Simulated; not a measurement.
# The cost of calculations on C4H5F2NS

C4H5F2NS (SMILES C=CC(F)(F)C(N)=S) has 13 atoms, and is taken here as neutral and with spin multiplicity 1. A run at the CCSD(T)/def2-SVP level (141 basis functions) needed 33 s, on 4 threads of an Arm Neoverse V1. Every run below took under a minute.

Neighbour distances include: C–S 1.65 Å, C–F 1.37 to 1.40 Å, C–N 1.35 Å, C–C 1.34 to 1.54 Å. Single points, run with an electronic-structure code. Each run used 4 threads of an Arm Neoverse V1.
- MP2 (def2-TZVPP, 329 functions; 12 frozen orbitals): 9.9 s; energy −806.90268 hartree, correlation energy −1.51533 hartree
- CCSD(T) (def2-SVP, 141 functions; 12 frozen orbitals): 33 s; energy −806.04895 hartree, correlation energy −1.28342 hartree

No cost ratio is given, since the runs differ in settings.

Another geometry was used too. Neighbour distances include: C–S 1.63 Å, C–F 1.37 to 1.38 Å, C–N 1.34 Å, C–C 1.32 to 1.53 Å. Single point, run with an electronic-structure code. Settings: def2-SVP (141 functions); no search from other starts. r²SCAN-D4 took 1.9 s on 4 threads of an Arm Neoverse V1. Result: energy −807.37950 hartree.

The CCSD(T)/def2-SVP run was launched with `dft run input.yaml --threads 4 --pin off --max-ram 7830MiB --events-out events.jsonl --progress --plain --runs-dir runs`.

Each time is the wall time of a single run on a host shared with other jobs, which makes it rough. The times of the program are those of a development build of December 2026. Unless noted, its times include a search for a lower state from other starts. Results belong to these settings; their convergence is not shown here.
